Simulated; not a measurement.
# AlN2H3S at 2 levels of theory: results, times and hardware

AlN2H3S (SMILES N[NH][Al+][S-]) has 7 atoms, and is taken here as neutral and with spin multiplicity 1. A run at the r²SCAN-D4/def2-SVP level (79 basis functions) took 1.1 s, on 2 threads of an Arm Neoverse V2.

Neighbour distances: Al–S 2.06 Å, Al–N 1.80 Å, N–N 1.45 Å, N–H 1.02 to 1.03 Å. Single points, run with an electronic-structure code. Each run used 2 threads of an Arm Neoverse V2.

| Method | Basis | Energy (hartree) | Wall time | Notes |
| --- | --- | --- | --- | --- |
| r²SCAN-D4 | def2-SVP (79 functions) | −751.53649 | 1.1 s | no search from other starts |
| HF | STO-3G (31 functions) | −741.36097 | 0.08 s |  |

No cost ratio is given, since the runs differ in settings.

The r²SCAN-D4/def2-SVP run was launched with `dft run input.yaml --threads 2 --pin off --max-ram 4350MiB --events-out events.jsonl --progress --plain --runs-dir runs`.

Times are wall-clock times, each measured once on a shared host, where other jobs can slow it. The times of the program are those of a development build of December 2026. Unless noted, its times include a search for a lower state from other starts. Results belong to these settings; their convergence is not shown here.
